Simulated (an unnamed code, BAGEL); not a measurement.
# What r²SCAN and B3LYP cost for CH7BFN

CH7BFN (SMILES [NH3+][BH2-]CF) has 11 atoms, and is taken here as neutral and with spin multiplicity 1. A run at the B3LYP/6-31G* level (70 basis functions) took 8.1 s in BAGEL, on 1 thread of an Arm Neoverse V2. Every run below took under ten seconds.

Neighbour distances include: C–F 1.39 Å, B–N 1.65 Å, B–C 1.63 Å, N–H 1.01 Å. Single points, run with BAGEL 1.2.2. Settings: 6-31G* (70 functions); density fitting with qzvpp-jkfit. Hardware for each run: 1 thread of an Arm Neoverse V2.

| Method | Energy (hartree) | HOMO–LUMO gap (eV) | Dipole (D) | Wall time |
| --- | --- | --- | --- | --- |
| HF | −220.49079 | 15.17 | 7.43 | 0.99 s |
| B3LYP | −221.74925 | 7.15 | 7.02 | 8.1 s |
| PBE0 | −221.49450 | 7.85 | 7.06 | 7.5 s |

No ratio to HF is drawn for B3LYP or PBE0, because of a very short run.

Another geometry was used too. Neighbour distances include: C–F 1.39 Å, B–N 1.65 Å, B–C 1.64 Å, N–H 1.01 Å. Single point, run with the unnamed code. Settings: def2-SVP (91 functions); no search from other starts. r²SCAN-D4 took 4.2 s on 1 thread of an Intel Xeon at 2.5 GHz (Skylake/Cascade Lake). Result: energy −221.46580 hartree.

The B3LYP/6-31G* run was launched with `BAGEL_NUM_THREADS=1 BAGEL calc.json > calc.out`.

Times are wall-clock times, each measured once on a shared host, where other jobs can slow it. The times of the unnamed code are those of a development build of December 2026. The results hold for the settings shown, and need not be converged.
